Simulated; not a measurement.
# Timings for C2H7InN2: LDA, CCSD(T) and more

C2H7InN2 (SMILES C=[N][In]([CH3])[NH2]) has 12 atoms, and is taken here as neutral and with spin multiplicity 1. A run at the CCSD(T)/def2-TZVPP level (272 basis functions) needed 6.1 min, on 4 threads of an Arm Neoverse V1.

Neighbour distances include: In–N 2.02 to 2.06 Å, In–C 2.14 Å, C–N 1.25 Å, N–H 1.01 Å. Single points, computed with an electronic-structure code. Settings: core potential. Hardware for each run: 4 threads of an Arm Neoverse V1.

| Method | Basis | Energy (hartree) | Correlation energy (hartree) | HOMO–LUMO gap (eV) | Dipole (D) | Wall time | Notes |
| --- | --- | --- | --- | --- | --- | --- | --- |
| LDA | def2-TZVPP (272 functions) | −378.14359 | – | 3.37 | – | 1.6 s |  |
| revPBE-D4 | def2-TZVPP (272 functions) | −380.13550 | – | 3.54 | – | 2.5 s |  |
| B97M-V | def2-TZVPP (272 functions) | −380.09903 | – | 3.80 | – | 11 s |  |
| r²SCAN-D4 | def2-TZVPP (272 functions) | −380.07793 | – | 3.96 | 1.22 | 6.0 s | also forces |
| HSE06-D4 | def2-TZVPP (272 functions) | −379.88242 | – | 4.74 | – | 3.9 s |  |
| PBE0-D4 | def2-TZVPP (272 functions) | −379.89468 | – | 5.49 | – | 3.6 s |  |
| ωB97X-V | def2-TZVPP (272 functions) | −380.03714 | – | 9.57 | – | 10 s |  |
| B2PLYP | def2-TZVPP (272 functions) | −379.74537 | – | – | – | 7.5 s | 8 frozen orbitals |
| MP2 | def2-QZVPP (520 functions) | −379.26990 | −1.28960 | – | – | 29 s | 8 frozen orbitals |
| RPA@PBE | def2-TZVPP (272 functions) | −379.54315 | −1.63921 | – | – | 9.0 s | 8 frozen orbitals |
| CCSD(T) | def2-TZVPP (272 functions) | −379.08697 | −1.11744 | – | – | 6.1 min | 8 frozen orbitals |

At the same numerical settings on the same kind of machine, B2PLYP/def2-TZVPP took about 4.7 times as long as LDA/def2-TZVPP, RPA@PBE/def2-TZVPP about 5.6 times and CCSD(T)/def2-TZVPP about 230 times. No ratio to LDA/def2-TZVPP is drawn for r²SCAN-D4/def2-TZVPP or MP2/def2-QZVPP, since the runs differ in settings.

The CCSD(T)/def2-TZVPP run was launched with `dft run in.yaml --threads 4 --pin off --events-out ev --progress --plain --max-ram 10444MiB`.

Times are wall-clock times, each measured once on a shared host, where other jobs can slow it. The times of the program are those of a development build of December 2026. Unless noted, its times include a search for a lower state from other starts. The results hold for the settings shown, and need not be converged.
